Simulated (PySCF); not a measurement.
# C2H7AlAsN at 5 levels of theory: results, times and hardware

C2H7AlAsN (SMILES CC#[N+][AlH2-][AsH2]) has 12 atoms, and is taken here as neutral and with spin multiplicity 1. An NMR calculation at the B3LYP/pcSseg-1 level (151 basis functions) finished in 16 s in PySCF, on 1 thread of an Arm Neoverse V1.

Neighbour distances include: Al–As 2.47 Å, Al–N 2.03 Å, C–N 1.15 Å, C–C 1.44 Å. NMR calculations, computed with PySCF 2.14.0 (with in-house routines). Settings: pcSseg-1 (151 functions); density fitting. Each run used 1 thread of an Arm Neoverse V1.

| Method | Mean C shielding (ppm) | Mean H shielding (ppm) | HOMO–LUMO gap (eV) | Wall time |
| --- | --- | --- | --- | --- |
| KT3 | 122.4 | 28.85 | 3.11 | 21 s |
| PBE | 116.2 | 28.62 | 3.05 | 22 s |
| B3LYP | 114.9 | 28.91 | 4.54 | 16 s |
| CAM-B3LYP | 117.3 | 28.88 | 7.32 | 22 s |
| PBE0 | 119.1 | 28.73 | 5.03 | 15 s |

With matching settings and hardware, PBE0 took about 0.68 times as long as PBE. A ratio under one can come from fewer iterations or a quieter host.

Times are wall-clock times, each measured once on a shared host, where other jobs can slow it. Results belong to these settings; their convergence is not shown here.
